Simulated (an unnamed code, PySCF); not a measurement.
Timings for Si2H4OCl2: PBE, CCSD(T) and more

Si2H4OCl2 (SMILES O[SiH2][SiH](Cl)Cl) has 9 atoms, and is taken here as neutral and with spin multiplicity 1. A run at the CCSD(T)/def2-TZVPP level (255 basis functions) took 43 s in the unnamed code, on 4 threads of an Intel Xeon 6975P-C (Granite Rapids).

Neighbour distances include: Si–Cl 2.05 to 2.07 Å, Si–Si 2.35 Å, Si–O 1.65 Å, Si–H 1.48 to 1.49 Å. Single points, computed with the unnamed code. Hardware for each run: 4 threads of an Intel Xeon 6975P-C (Granite Rapids).

Method     Basis                       Energy (hartree)  Correlation energy (hartree)  HOMO–LUMO gap (eV)  Dipole (D)  Wall time  Notes
PBE-D4     def2-TZVPP (255 functions)  −1576.49316       –                             4.88                1.14        1.9 s      also forces
r²SCAN-D4  def2-TZVPP (255 functions)  −1577.09800       –                             5.46                1.20        2.8 s      also forces
PBE0-D4    def2-TZVPP (255 functions)  −1576.62550       –                             6.96                –           2.4 s
ωB97M-V    def2-TZVPP (255 functions)  −1577.13196       –                             10.79               1.26        7.5 s      also forces
ωB97X-V    def2-TZVPP (255 functions)  −1576.99157       –                             11.29               –           5.5 s
B2PLYP     def2-TZVPP (255 functions)  −1576.69414       –                             –                   –           3.5 s      21 frozen orbitals
MP2        def2-QZVPP (457 functions)  −1575.27595       −0.93563                      –                   –           14 s       21 frozen orbitals
CCSD(T)    def2-TZVPP (255 functions)  −1575.24558       −0.95269                      –                   –           43 s       21 frozen orbitals

At the same numerical settings on the same kind of machine, r²SCAN-D4/def2-TZVPP took about 1.5 times as long as PBE-D4/def2-TZVPP, and ωB97M-V/def2-TZVPP about 4.0 times. No ratio to PBE-D4/def2-TZVPP is drawn for the other higher levels, since the runs differ in settings.

Another geometry was used too. Neighbour distances include: Si–Cl 2.05 to 2.06 Å, Si–Si 2.35 Å, Si–O 1.65 Å, Si–H 1.48 to 1.49 Å. Single points, computed with PySCF 2.14.0. Each run used 1 thread of an Intel Xeon at 2.7 GHz.

Method  Basis                     Energy (hartree)  HOMO–LUMO gap (eV)  Dipole (D)  Notes
r²SCAN  6-31G** (106 functions)   −1576.92507       5.58                1.13        also forces
HF      def2-SVP (106 functions)  −1573.66252       13.62               0.71        also forces
PBE0    def2-SVP (106 functions)  −1575.98870       7.18                0.78        also forces
B2PLYP  def2-SVP (106 functions)  −1575.99381       –                   –           21 frozen orbitals

The CCSD(T)/def2-TZVPP run was launched with:
    dft run in.yaml --threads 4 --pin off --events-out ev --progress --plain --max-ram 10444MiB

Each time is the wall time of a single run on a shared host, where other jobs can slow it. The times of the unnamed code are those of a development build of December 2026. Unless noted, its times include a search for a lower state from other starts. Results belong to these settings; their convergence is not shown here.
